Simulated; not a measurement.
# Timings for ZnBSnSiH3: HF and r²SCAN

ZnBSnSiH3 has 7 atoms, and is taken here as neutral and with spin multiplicity 1. A run at the r²SCAN-D4/def2-SVP level (104 basis functions) finished in 2.6 s, on 2 threads of an Arm Neoverse V2. Every run below took under ten seconds.

Neighbour distances include: Zn–Sn 2.54 Å, B–Sn 2.31 Å, Zn–Si 2.50 Å, B–Si 1.90 Å. Single points, run with an electronic-structure code. Each one ran with 2 threads of an Arm Neoverse V2.
- r²SCAN-D4 (def2-SVP, 104 functions; no search from other starts; core potential): 2.6 s; energy −2309.41025 hartree, HOMO–LUMO gap 2.24 eV
- HF (STO-3G, 62 functions): 7.5 s; energy −8032.18091 hartree

No cost ratio is given, since the runs differ in settings.

The r²SCAN-D4/def2-SVP run was launched with `dft run input.yaml --threads 2 --pin off --max-ram 4350MiB --events-out events.jsonl --progress --plain --runs-dir runs`.

Each time is the wall time of a single run on a shared host, where other jobs can slow it. The times of the program are those of a development build of December 2026. Unless noted, its times include a search for a lower state from other starts. Results belong to these settings; their convergence is not shown here.
